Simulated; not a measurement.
# CuCd7Te7Br2: results and run times by method

CuCd7Te7Br2 has 17 atoms, and is taken here as neutral and with spin multiplicity 2. A run at the PBE0-D4/def2-SVP level (494 basis functions) finished in 40 s, on one NVIDIA H100 GPU and 2 threads of an AMD EPYC 7R13 (Zen 3), building on an earlier run. Every run below took under a minute.

Neighbour distances include: Cd–Te 2.70 to 3.27 Å, Cd–Cd 3.24 to 3.59 Å, Cd–Br 2.63 to 2.83 Å, Cu–Te 2.59 to 2.64 Å. Single points, run with an electronic-structure code. Settings: def2-SVP (494 functions); unrestricted; density fitting; core potential; started from an earlier run. Hardware for each run: one NVIDIA H100 GPU and 2 threads of an AMD EPYC 7R13 (Zen 3).

| Method | Energy (hartree) | Dipole (D) | Wall time | Notes |
| --- | --- | --- | --- | --- |
| PBE-D4 | −9838.04137 | 2.94 | 8.0 s | no search from other starts; also forces |
| B97M-V | −9837.64462 | – | 14 s | no search from other starts |
| r²SCAN-D4 | −9840.17627 | – | 11 s | no search from other starts |
| HF | −9820.41256 | – | 8.5 s | no search from other starts |
| PBE0-D4 | −9838.28684 | – | 40 s |  |
| r²SCAN0-D4 | −9839.67844 | – | 16 s | no search from other starts |

No ratio to PBE-D4 is drawn for the higher levels, since the runs differ in settings.

The PBE0-D4 run was launched with `dft run in.yaml --threads 2 --pin off --events-out ev --progress --plain --max-ram 32768MiB --backend cuda --devices 0, --max-vram 18GiB`.

Times are wall-clock times, each measured once on a shared host, where other jobs can slow it. Other jobs may have used the GPU too. The times of the program are those of a development build of December 2026. Unless noted, its times include a search for a lower state from other starts. Results belong to these settings; their convergence is not shown here.
